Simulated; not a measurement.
The cost of calculations on C3H9NSi

C3H9NSi (SMILES CC=NC[SiH3]) has 14 atoms, and is taken here as neutral and with spin multiplicity 1. A run at the CCSD(T)/def2-TZVPP level (292 basis functions) took 3.9 min, on 4 threads of an Arm Neoverse V2. Every run below took under five minutes.

Neighbour distances include: Si–C 1.89 Å, C–N 1.26 to 1.44 Å, C–C 1.49 Å, Si–H 1.48 to 1.49 Å. Single points, computed with an electronic-structure code. Each run used 4 threads of an Arm Neoverse V2.

Method        Basis                       Energy (hartree)  Correlation energy (hartree)  HOMO–LUMO gap (eV)  Dipole (D)  Wall time  Notes
LDA           def2-TZVPP (292 functions)  −461.27614        –                             4.52                –           1.4 s
BLYP-D4       def2-TZVPP (292 functions)  −463.96113        –                             4.71                –           2.2 s
B97M-V        def2-TZVPP (292 functions)  −463.94745        –                             5.47                –           10 s
r²SCAN-D4     def2-TZVPP (292 functions)  −463.89481        –                             5.19                1.61        4.6 s      also forces
CAM-B3LYP-D4  def2-TZVPP (292 functions)  −463.94724        –                             9.81                –           3.7 s
HSE06-D4      def2-TZVPP (292 functions)  −463.68133        –                             6.41                –           3.5 s
PBE0-D4       def2-TZVPP (292 functions)  −463.69900        –                             7.20                –           3.0 s
B2PLYP        def2-TZVPP (292 functions)  −463.74819        –                             –                   –           6.0 s      9 frozen orbitals
MP2           def2-QZVPP (568 functions)  −463.18974        −0.89486                      –                   –           27 s       9 frozen orbitals
RPA@PBE       def2-TZVPP (292 functions)  −463.65361        −1.43437                      –                   –           6.5 s      9 frozen orbitals
CCSD(T)       def2-TZVPP (292 functions)  −463.20946        −0.93179                      –                   –           3.9 min    9 frozen orbitals

On like hardware and at like settings, B2PLYP/def2-TZVPP took about 4.5 times as long as LDA/def2-TZVPP, RPA@PBE/def2-TZVPP about 4.8 times and CCSD(T)/def2-TZVPP about 170 times. No ratio to LDA/def2-TZVPP is drawn for r²SCAN-D4/def2-TZVPP or MP2/def2-QZVPP, since the runs differ in settings.

The CCSD(T)/def2-TZVPP run was launched with:
    dft run in.yaml --threads 4 --pin off --events-out ev --progress --plain --max-ram 10444MiB

Each time is the wall time of a single run on a host shared with other jobs, which makes it rough. The times of the program are those of a development build of December 2026. Unless noted, its times include a search for a lower state from other starts. Results belong to these settings; their convergence is not shown here.
